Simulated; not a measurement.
# Timings for Al16BiO23: r²SCAN and HSE06

The system is a supercell of composition Al16BiO23. A run at the HSE06 level (40 atoms, 1×1×1 shifted k mesh) finished in 15 s, on one NVIDIA H100 GPU and 4 threads of an AMD EPYC 7R13 (Zen 3). Every run below took under a minute.

Cell: 40 atoms, edges of 5.139, 10.279 and 10.279 Å, angles of 55.3°, 8.56 Å³ per atom. Single points with forces, populations and analysis of states, computed with an electronic-structure code. Settings: a 1×1×1 shifted k mesh; spin-polarised; symmetry off.

| Method | Basis | Gap (eV) | Largest force (eV/Å) | Net moment (μB) | Wall time | Hardware |
| --- | --- | --- | --- | --- | --- | --- |
| r²SCAN | PAW, 500 eV | 1.20 | 0.231 | 1.00 | 29 s | 4 threads, AMD EPYC 7R13 (Zen 3) |
| HSE06 | PAW, 420 eV | 1.78 | 0.241 | 1.00 | 15 s | 1 × NVIDIA H100 + 4 threads, AMD EPYC 7R13 (Zen 3) |

No ratio is drawn from the two times, since the runs differ in hardware and settings. At one k point in this cell, the results of HSE06 may be off.

The HSE06 run was launched with `dft run in.yaml --threads 4 --pin off --max-ram 42750MiB --runs-dir r --events-out ev --progress --plain --backend cuda --devices 0, --max-vram 37GiB`.

Times are wall-clock times, each measured once on a host shared with other jobs, which makes it rough. Other jobs may have used the GPU too. The program was a development build of December 2026, and later builds may differ in speed. With spin, its times can include a search for a lower state. Gaps lie between the cell's highest filled and lowest empty level on the k mesh. The 1×1×1 mesh is coarse, and a denser one would cost more. The results hold for the settings shown, and need not be converged.
